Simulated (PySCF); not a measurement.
# LaF2: results and run times by method

LaF2 has 3 atoms, and is taken here with a charge of +1 and with spin multiplicity 1. A run at the CAM-B3LYP level (60 basis functions) needed 1.7 s in PySCF, on 2 threads of an Intel Xeon Platinum 8488C (Sapphire Rapids), building on an earlier run. Every run below took under ten seconds.

Neighbour distances: La–F 2.06 Å. Single points with forces, computed with PySCF 2.14.0. Settings: La def2-SVP with ECP46, F def2-SVP (60 functions); density fitting; started from an earlier run. Hardware for each run: 2 threads of an Intel Xeon Platinum 8488C (Sapphire Rapids).

| Method | Energy (hartree) | HOMO–LUMO gap (eV) | Wall time |
| --- | --- | --- | --- |
| r²SCAN | −230.96234 | 6.50 | 1.8 s |
| CAM-B3LYP | −230.94745 | 10.31 | 1.7 s |

No ratio is drawn from the two times, because of a start from an earlier run.

The CAM-B3LYP run was launched with `OMP_NUM_THREADS=2 python run.py`.

Each time is the wall time of a single run on a shared host, where other jobs can slow it. The results hold for the settings shown, and need not be converged.
